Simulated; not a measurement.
# The cost of calculations on H2O2F

H2O2F (SMILES OO.[F-]) has 5 atoms, and is taken here with a charge of −1 and with spin multiplicity 1. A run at the CCSD(T)/def2-TZVPPD level (154 basis functions) took 25 s, on 2 threads of an Arm Neoverse V2. Every run below took under a minute.

Neighbour distances: O–O 1.45 Å, O–H 1.00 Å. No bond of normal length joins F and H2O2, which come within 1.60 Å. Single points, computed with an electronic-structure code. Hardware for each run: 2 threads of an Arm Neoverse V2.

| Method | Basis | Energy (hartree) | Correlation energy (hartree) | HOMO–LUMO gap (eV) | Wall time | Notes |
| --- | --- | --- | --- | --- | --- | --- |
| BLYP-D4 | def2-TZVPPD (154 functions) | −251.56593 | – | – | 1.1 s |  |
| PBE-D4 | def2-TZVPPD (154 functions) | −251.33968 | – | – | 0.95 s |  |
| B97M-V | def2-TZVPPD (154 functions) | −251.48534 | – | – | 3.8 s |  |
| r²SCAN-D4 | def2-TZVPPD (154 functions) | −251.46170 | – | – | 2.0 s |  |
| HF | STO-3G (17 functions) | −246.53549 | – | – | 0.05 s |  |
| B3LYP-D4 | def2-TZVPPD (154 functions) | −251.58744 | – | – | 1.4 s |  |
| PBE0-D4 | def2-TZVPPD (154 functions) | −251.32097 | – | 6.07 | 1.1 s |  |
| ωB97M-V | def2-TZVPPD (154 functions) | −251.50581 | – | – | 3.5 s |  |
| B2PLYP | def2-TZVPPD (154 functions) | −251.43110 | – | – | 2.4 s | 3 frozen orbitals |
| MP2 | def2-QZVPPD (264 functions) | −251.22083 | −0.85611 | – | 5.5 s | 3 frozen orbitals |
| CCSD(T) | def2-TZVPPD (154 functions) | −251.17918 | −0.82395 | – | 25 s | 3 frozen orbitals |

With matching settings and hardware, ωB97M-V/def2-TZVPPD took about 3.1 times as long as BLYP-D4/def2-TZVPPD, B2PLYP/def2-TZVPPD about 2.0 times and CCSD(T)/def2-TZVPPD about 21 times. No ratio to BLYP-D4/def2-TZVPPD is drawn for MP2/def2-QZVPPD, since the runs differ in settings.

The CCSD(T)/def2-TZVPPD run was launched with `dft run in.yaml --threads 2 --pin off --events-out ev --progress --plain --max-ram 5222MiB`.

Times are wall-clock times, each measured once on a shared host, where other jobs can slow it. The program was a development build of December 2026, and later builds may differ in speed. Unless noted, its times include a search for a lower state from other starts. Results belong to these settings; their convergence is not shown here.
